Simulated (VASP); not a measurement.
# Sc6RhSb2 at 2 levels of theory: results, times and hardware

The system is a crystal of composition Sc6RhSb2. A run at the r²SCAN level (9 atoms, 3×3×5 k mesh) finished in 19 min in VASP, with 1 MPI rank on an AMD EPYC 7R13 (Zen 3).

Cell: 9 atoms, space group P-62m, edges of 7.530, 7.530 and 3.744 Å, angles of 90°, 90° and 60°, 20.43 Å³ per atom. Single points with forces and stress, computed with VASP 6.6.1. Settings: a 3×3×5 k mesh; no spin polarisation. Each one ran with 1 MPI rank on an AMD EPYC 7R13 (Zen 3).

| Method | Basis | Gap (eV) | Pressure (GPa) | Largest force (eV/Å) | Wall time |
| --- | --- | --- | --- | --- | --- |
| RPBE | PAW (Rh_pv, Sb, Sc_sv), 500 eV | none | 11.8 | 0.441 | 5.3 min |
| r²SCAN | PAW (Rh_pv, Sb, Sc_sv), 550 eV | none | 9.3 | 0.308 | 19 min |

No ratio is drawn from the two times, since the runs differ in settings. The time of r²SCAN includes a first step with PBE, which took 4.2 min. A busy host probably lengthened the runs of RPBE and r²SCAN.

Each step of the r²SCAN run was launched with `mpirun -np 1 vasp_std > vasp.out`.

Times are wall-clock times, each measured once on a host shared with other jobs, which makes it rough. The results hold for the settings shown, and need not be converged.
